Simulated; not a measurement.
# The cost of calculations on Co2Si2

Co2Si2 has 4 atoms, and is taken here as neutral and with spin multiplicity 1. A run at the RPA@PBE/def2-TZVP level (164 basis functions) needed 19 s, on 4 threads of an Arm Neoverse V2, building on an earlier run.

Neighbour distances: Co–Co 2.19 Å, Co–Si 2.15 Å, Si–Si 2.51 Å. Single points, computed with an electronic-structure code. Settings: def2-TZVP (164 functions); no search from other starts; started from an earlier run. Each one ran with 4 threads of an Arm Neoverse V2.

| Method | Energy (hartree) | Correlation energy (hartree) | HOMO–LUMO gap (eV) | Wall time | Notes |
| --- | --- | --- | --- | --- | --- |
| PBE-D4 | −3343.83698 | – | 0.58 | 1.8 s |  |
| r²SCAN-D4 | −3344.44341 | – | 0.94 | 5.5 s |  |
| HSE06-D4 | −3343.70825 | – | 1.94 | 4.3 s |  |
| PBE0-D4 | −3343.73030 | – | 2.69 | 7.0 s |  |
| MP2 | −3341.73999 | −1.54071 | – | 25 s | 20 frozen orbitals |
| RPA@PBE | −3342.28151 | −2.46040 | – | 19 s | 20 frozen orbitals |

No ratio to PBE-D4 is drawn for the higher levels, because of a start from an earlier run.

The RPA@PBE run was launched with `dft run in.yaml --threads 4 --pin off --events-out ev --progress --plain --max-ram 4787MiB`.

Each time is the wall time of a single run on a shared host, where other jobs can slow it. The times of the program are those of a development build of December 2026. The results hold for the settings shown, and need not be converged.
